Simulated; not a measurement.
CH3SSe at 6 levels of theory: results, times and hardware

CH3SSe has 6 atoms, and is taken here with a charge of −1 and with spin multiplicity 1. A run at the CCSD(T)/def2-TZVPPD level (196 basis functions) took 47 s, on 2 threads of an Intel Xeon at 2.3 GHz.

Neighbour distances: C–Se 1.95 Å, C–S 1.84 Å, S–H 1.34 Å, C–H 1.09 Å. Single points, run with an electronic-structure code. Settings: def2-TZVPPD (196 functions). Each one ran with 2 threads of an Intel Xeon at 2.3 GHz.

Method     Energy (hartree)  Correlation energy (hartree)  HOMO–LUMO gap (eV)  Wall time  Notes
PBE-D4     −2839.15082       –                             –                   2.3 s
r²SCAN-D4  −2839.66726       –                             –                   5.5 s
B3LYP-D4   −2839.79775       –                             –                   4.4 s
PBE0-D4    −2839.26314       –                             3.81                3.3 s
ωB97M-V    −2839.55098       –                             –                   9.0 s
CCSD(T)    −2837.73873       −0.69867                      –                   47 s       15 frozen orbitals

At the same numerical settings on the same kind of machine, r²SCAN-D4 took about 2.4 times as long as PBE-D4, ωB97M-V about 4.0 times and CCSD(T) about 21 times.

The CCSD(T) run was launched with:
    dft run in.yaml --threads 2 --pin off --events-out ev --progress --plain --max-ram 4352MiB

Times are wall-clock times, each measured once on a shared host, where other jobs can slow it. The times of the program are those of a development build of December 2026. Unless noted, its times include a search for a lower state from other starts. Results belong to these settings; their convergence is not shown here.
